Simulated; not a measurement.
# Timings for AlBH4Cl: HF and r²SCAN

AlBH4Cl (SMILES [BH2][AlH2-][Cl]) has 7 atoms, and is taken here with a charge of −1 and with spin multiplicity 1. A run at the r²SCAN-D4/def2-SVPD level (103 basis functions) finished in 1.9 s, on 2 threads of an Intel Xeon Platinum 8375C (Ice Lake). Every run below took under ten seconds.

Neighbour distances: Al–Cl 2.12 Å, Al–B 2.13 Å, Al–H 1.63 Å, B–H 1.19 to 1.20 Å. Single points, computed with an electronic-structure code. Hardware for each run: 2 threads of an Intel Xeon Platinum 8375C (Ice Lake).

| Method | Basis | Energy (hartree) | Wall time | Notes |
| --- | --- | --- | --- | --- |
| r²SCAN-D4 | def2-SVPD (103 functions) | −729.63578 | 1.9 s | no search from other starts |
| HF | STO-3G (27 functions) | −720.23976 | 0.12 s |  |

No ratio is drawn from the two times, since the runs differ in settings.

The r²SCAN-D4/def2-SVPD run was launched with `dft run input.yaml --threads 2 --pin off --max-ram 4350MiB --events-out events.jsonl --progress --plain --runs-dir runs`.

Each time is the wall time of a single run on a host shared with other jobs, which makes it rough. The times of the program are those of a development build of December 2026. Unless noted, its times include a search for a lower state from other starts. Results belong to these settings; their convergence is not shown here.
